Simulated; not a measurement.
# GaAsH4 at 12 levels of theory: results, times and hardware

GaAsH4 has 6 atoms, and is taken here as neutral and with spin multiplicity 3, which need not be its ground state. A run at the CCSDT(Q)/cc-pVTZ level (142 basis functions) needed 73 s, on one NVIDIA H100 GPU and 2 threads of an AMD EPYC 7R13 (Zen 3). Every run below took under five minutes.

Neighbour distances: Ga–As 2.41 Å, As–H 1.52 Å, Ga–H 1.57 Å. Single points, computed with an electronic-structure code. Settings: cc-pVTZ (142 functions); unrestricted.

| Method | Energy (hartree) | Correlation energy (hartree) | Dipole (D) | Wall time | Hardware | Notes |
| --- | --- | --- | --- | --- | --- | --- |
| LDA | −4156.70455 | – | – | 16 s | 1 × NVIDIA H100 + 2 threads, AMD EPYC 7R13 (Zen 3) |  |
| PBE | −4162.42811 | – | – | 9.5 s | 1 × NVIDIA H100 + 2 threads, AMD EPYC 7R13 (Zen 3) |  |
| r²SCAN | −4163.04643 | – | 3.88 | 9.5 s | 1 × NVIDIA H100 + 2 threads, AMD EPYC 7R13 (Zen 3) | also forces |
| HF | −4159.72064 | – | – | 4.4 s | 1 thread, AMD EPYC 7R13 (Zen 3) |  |
| B3LYP | −4163.16222 | – | – | 4.5 s | 1 × NVIDIA H100 + 2 threads, AMD EPYC 7R13 (Zen 3) |  |
| PBE0 | −4162.53544 | – | 3.98 | 4.6 s | 1 × NVIDIA H100 + 2 threads, AMD EPYC 7R13 (Zen 3) | also forces |
| ωB97M-V | −4162.81272 | – | 4.19 | 14 s | 1 × NVIDIA H100 + 2 threads, AMD EPYC 7R13 (Zen 3) | also forces |
| B2PLYP | −4162.22285 | – | – | 9.0 s | 1 × NVIDIA H100 + 2 threads, AMD EPYC 7R13 (Zen 3) | 28 frozen orbitals |
| RPA@PBE | −4160.12102 | −0.45589 | – | 22 s | 1 × NVIDIA H100 + 2 threads, AMD EPYC 7R13 (Zen 3) | 28 frozen orbitals |
| CCSD(T) | −4159.98030 | −0.25962 | – | 16 s | 1 × NVIDIA H100 + 2 threads, AMD EPYC 7R13 (Zen 3) | 28 frozen orbitals; also forces |
| CCSDT(Q) | −4159.98231 | −0.26163 | – | 73 s | 1 × NVIDIA H100 + 2 threads, AMD EPYC 7R13 (Zen 3) | 28 frozen orbitals |

No ratio to PBE is drawn for the higher levels, because of different settings or searches for a lower state. CCSDT(Q) lies 2.01 millihartree below CCSD(T).

Another geometry was used too. Neighbour distances: Ga–As 2.43 Å, As–H 1.68 Å, Ga–H 1.57 Å. Single points, run with an electronic-structure code. Settings: cc-pVDZ (74 functions); unrestricted. Hardware for each run: 1 thread of an Intel Xeon Platinum 8259CL (Cascade Lake).

| Method | Energy (hartree) | Correlation energy (hartree) | Wall time | Notes |
| --- | --- | --- | --- | --- |
| PBE | −4162.30222 | – | 11 s |  |
| MP2 | −4159.76350 | −0.16176 | 3.5 s | 28 frozen orbitals |

No cost ratio is given, because of searches for a lower state.

The CCSDT(Q)/cc-pVTZ run was launched with `dft run in.yaml --threads 2 --pin off --events-out ev --progress --plain --max-ram 24576MiB --backend cuda --devices 0, --max-vram 18GiB`.

Each time is the wall time of a single run on a host shared with other jobs, which makes it rough. Other jobs may have used the GPU too. The program was a development build of December 2026, and later builds may differ in speed. Unless noted, its times include a search for a lower state from other starts. The results hold for the settings shown, and need not be converged.
